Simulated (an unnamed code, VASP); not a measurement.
The cost of calculations on SiSO

The system is a slab of composition SiSO. A run at the HSE06 level (3 atoms, 6×6×1 k mesh) took 28 s in the unnamed code, on 4 threads of an Intel Xeon Platinum 8488C (Sapphire Rapids).

Cell: 3 atoms, edges of 2.990, 2.990 and 28.406 Å, angles of 90°, 90° and 120°. Single points with forces, stress and bands on a path, run with the unnamed code. Settings: no spin polarisation. Each one ran with 4 threads of an Intel Xeon Platinum 8488C (Sapphire Rapids).

Method   Basis        k mesh   Gap (eV)  Largest force (eV/Å)  Wall time  Notes
PBE      PAW, 420 eV  12×12×1  1.35      0.392                 2.6 s
r²SCAN   PAW, 500 eV  12×12×1  1.85      0.004                 4.4 s
HSE06    PAW, 420 eV  6×6×1    2.39      0.187                 28 s       also fields on a grid
r²SCAN0  PAW, 500 eV  6×6×1    3.44      0.406                 38 s
r²SCANh  PAW, 500 eV  6×6×1    2.48      0.168                 32 s

No ratio to PBE is drawn for the higher levels, since the runs differ in settings.

The cell is the same as above. Single points with forces and stress, run with VASP 6.6.1. Settings: plane waves to 520 eV with PAW (O, S, Si); no spin polarisation. Each one ran with 1 MPI rank on an Intel Xeon Platinum 8488C (Sapphire Rapids).

Method  k mesh   Gap (eV)  Largest force (eV/Å)  Notes
PBE     12×12×1  1.34      0.369                 also fields on a grid
r²SCAN  12×12×1  1.83      0.049
HSE06   6×6×1    2.38      0.195

From PBE to r²SCAN the gap goes from 1.34 to 1.83 eV.

The starting cell is the same as above. Relaxation of the atoms and part of the cell, run with the unnamed code. Settings: plane waves to 420 eV with PAW; a 6×6×1 k mesh; no spin polarisation. HSE06 took 80 s on 4 threads of an Intel Xeon Platinum 8488C (Sapphire Rapids). Result: gap 2.38 eV.

Another structure of this composition, at the start: 3 atoms, edges of 3.011, 3.011 and 28.406 Å, angles of 90°, 90° and 120°. Relaxations of the atoms and part of the cell, run with the unnamed code. Settings: a 12×12×1 k mesh; no spin polarisation. Hardware for each run: 4 threads of an Intel Xeon Platinum 8488C (Sapphire Rapids).

Method  Basis        Gap (eV)  Wall time  Notes
PBEsol  PAW, 420 eV  1.19      8.7 s      also fields on a grid
r²SCAN  PAW, 500 eV  1.85      13 s

No ratio is drawn from the two times, since the runs differ in settings.

The HSE06 (unnamed code, single point) run was launched with:
    dft run input.yaml --threads 4 --pin off --max-ram 5529MiB --backend cpu --events-out ev --progress --plain --runs-dir out

Times are wall-clock times, each measured once on a shared host, where other jobs can slow it. The times of the unnamed code are those of a development build of December 2026. Gaps lie between the cell's highest filled and lowest empty level on the k mesh. Results belong to these settings; their convergence is not shown here.
